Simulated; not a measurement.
Timings for CH4BrClSi: PBE, CCSD(T) and more

CH4BrClSi (SMILES [SiH3]C(Cl)Br) has 8 atoms, and is taken here as neutral and with spin multiplicity 1. A run at the CCSD(T)/def2-TZVPP level (219 basis functions) needed 90 s, on 4 threads of an Arm Neoverse V2.

Neighbour distances include: C–Br 1.95 Å, C–Cl 1.77 Å, Si–C 1.89 Å, Si–H 1.48 Å. Single points, run with an electronic-structure code. Each one ran with 4 threads of an Arm Neoverse V2.

Method     Basis                       Energy (hartree)  Correlation energy (hartree)  HOMO–LUMO gap (eV)  Dipole (D)  Wall time  Notes
PBE-D4     def2-TZVPP (219 functions)  −3363.61283       –                             4.81                1.36        1.9 s      also forces
r²SCAN-D4  def2-TZVPP (219 functions)  −3364.29148       –                             5.28                1.50        4.0 s      also forces
PBE0-D4    def2-TZVPP (219 functions)  −3363.77284       –                             7.06                –           2.6 s
ωB97M-V    def2-TZVPP (219 functions)  −3364.17417       –                             11.29               1.49        10 s       also forces
ωB97X-V    def2-TZVPP (219 functions)  −3364.02823       –                             11.62               –           6.5 s
B2PLYP     def2-TZVPP (219 functions)  −3363.71416       –                             –                   –           4.3 s      20 frozen orbitals
MP2        def2-QZVPP (406 functions)  −3362.26814       −1.12536                      –                   –           16 s       20 frozen orbitals
CCSD(T)    def2-TZVPP (219 functions)  −3361.91501       −0.84524                      –                   –           90 s       20 frozen orbitals

At the same numerical settings on the same kind of machine, r²SCAN-D4/def2-TZVPP took about 2.1 times as long as PBE-D4/def2-TZVPP, and ωB97M-V/def2-TZVPP about 5.3 times. No ratio to PBE-D4/def2-TZVPP is drawn for the other higher levels, since the runs differ in settings.

The CCSD(T)/def2-TZVPP run was launched with:
    dft run in.yaml --threads 4 --pin off --events-out ev --progress --plain --max-ram 10444MiB

Each time is the wall time of a single run on a host shared with other jobs, which makes it rough. The times of the program are those of a development build of December 2026. Unless noted, its times include a search for a lower state from other starts. Results belong to these settings; their convergence is not shown here.
